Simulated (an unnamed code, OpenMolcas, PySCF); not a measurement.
S4: results and run times by method

S4 has 4 atoms, and is taken here with a charge of −2 and with spin multiplicity 1. A run at the CCSD(T)/def2-TZVPPD level (204 basis functions) finished in 20 s in the unnamed code, on 4 threads of an Intel Xeon Platinum 8488C (Sapphire Rapids), building on an earlier run.

Neighbour distances: S–S 2.07 Å. Single points, run with the unnamed code. Each run used 4 threads of an Intel Xeon Platinum 8488C (Sapphire Rapids).

Method        Basis                        Energy (hartree)  Correlation energy (hartree)  HOMO–LUMO gap (eV)  Wall time  Notes
PBE-D4        def2-TZVPD (184 functions)   −1592.17662       –                             1.39                0.75 s     no search from other starts; started from an earlier run
revPBE-D4     def2-TZVPD (184 functions)   −1592.57126       –                             1.34                0.80 s     no search from other starts; started from an earlier run
r²SCAN-D4     def2-TZVPD (184 functions)   −1592.72985       –                             1.87                1.5 s      no search from other starts; started from an earlier run
HF            def2-TZVPD (184 functions)   −1590.12428       –                             6.07                0.95 s     no search from other starts; started from an earlier run
B3LYP-D4      def2-TZVPD (184 functions)   −1592.91350       –                             2.41                1.5 s      no search from other starts; started from an earlier run
BHLYP-D4      def2-TZVPD (184 functions)   −1592.81933       –                             3.92                1.6 s      no search from other starts; started from an earlier run
CAM-B3LYP-D4  def2-TZVPD (184 functions)   −1592.87575       –                             4.33                2.1 s      no search from other starts; started from an earlier run
PBE-QIDH      def2-mTZVPP (108 functions)  −1591.83904       –                             –                   0.60 s     20 frozen orbitals; density fitting
MP2           def2-TZVPD (184 functions)   −1590.83515       −0.71085                      –                   1.1 s      20 frozen orbitals; no search from other starts; started from an earlier run
RPA@PBE       def2-TZVPD (184 functions)   −1591.23049       −1.17568                      –                   1.6 s      20 frozen orbitals; no search from other starts; started from an earlier run
CCSD(T)       def2-TZVPPD (204 functions)  −1590.93460       −0.81006                      –                   20 s       20 frozen orbitals; no search from other starts; started from an earlier run

No ratio to PBE-D4/def2-TZVPD is drawn for the higher levels, because of different settings or a start from an earlier run. The highest filled level lies above zero in at least one run, where the extra charge is then held only by the finite basis.

Another geometry was used too. Neighbour distances: S–S 1.99 to 2.11 Å. Single points, run with PySCF 2.14.0. Settings: STO-3G (36 functions). Hardware for each run: 1 thread of an Intel Xeon Platinum 8375C (Ice Lake).

Method   Energy (hartree)  Correlation energy (hartree)  HOMO–LUMO gap (eV)  Notes
PBE      −1573.88888       –                             2.78
r²SCAN   −1574.57149       –                             3.15
PBE0     −1574.12325       –                             5.10
B2PLYP   −1573.96652       –                             –                   20 frozen orbitals
MP2      −1572.23335       −0.05438                      –                   20 frozen orbitals
CISD     −1572.25009       −0.07112                      –                   20 frozen orbitals
CCSD(T)  −1572.25380       −0.07483                      –                   20 frozen orbitals
CCSDT    −1572.25425       −0.07528                      –                   20 frozen orbitals

The highest filled level lies above zero in at least one run, where the extra charge is then held only by the finite basis. CCSDT lies 0.45 millihartree below CCSD(T).

The geometry is the same as just above. Single points, computed with OpenMolcas 26.06. Settings: STO-3G (36 functions). Each run used 1 thread of an Arm Neoverse V1.

Method  Energy (hartree)  Correlation energy (hartree)  HOMO–LUMO gap (eV)  Notes
PBE     −1573.88889       –                             2.78
r²SCAN  −1574.57156       –                             3.15
HF      −1572.17897       –                             12.84
PBE0    −1574.12326       –                             5.10
B2PLYP  −1573.96652       –                             –                   20 frozen orbitals
MP2     −1572.23335       −0.05438                      –                   20 frozen orbitals
CISD    −1572.25009       −0.07112                      –                   20 frozen orbitals

The highest filled level lies above zero in at least one run, where the extra charge is then held only by the finite basis.

The CCSD(T)/def2-TZVPPD run was launched with:
    dft run in.yaml --threads 4 --pin off --events-out ev --progress --plain --max-ram 3916MiB

Times are wall-clock times, each measured once on a shared host, where other jobs can slow it. The times of the unnamed code are those of a development build of December 2026. Unless noted, its times include a search for a lower state from other starts. The results hold for the settings shown, and need not be converged.
